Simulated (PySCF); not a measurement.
The cost of calculations on C2H10BP

C2H10BP (SMILES CC[BH2-][PH3+]) has 14 atoms, and is taken here as neutral and with spin multiplicity 1. An NMR calculation at the PBE0/pcSseg-1 level (125 basis functions) took 8.8 s in PySCF, on 1 thread of an Arm Neoverse V2.

Neighbour distances include: B–P 1.93 Å, C–C 1.53 Å, B–C 1.63 Å, P–H 1.38 to 1.39 Å. NMR calculations, computed with PySCF 2.14.0 (with in-house routines). Settings: density fitting.

Method   Basis                     Mean C shielding (ppm)  Mean H shielding (ppm)  HOMO–LUMO gap (eV)  Wall time  Hardware                                               Notes
PBE0     pcSseg-1 (125 functions)  172.3                   29.90                   8.22                8.8 s      1 thread, Arm Neoverse V2                              also field gradients
ωB97X-D  IGLO-II (161 functions)   175.1                   30.31                   11.87               24 s       1 thread, Intel Xeon Platinum 8488C (Sapphire Rapids)

No ratio is drawn from the two times, since the runs differ in hardware and settings.

Each time is the wall time of a single run on a shared host, where other jobs can slow it. The results hold for the settings shown, and need not be converged.
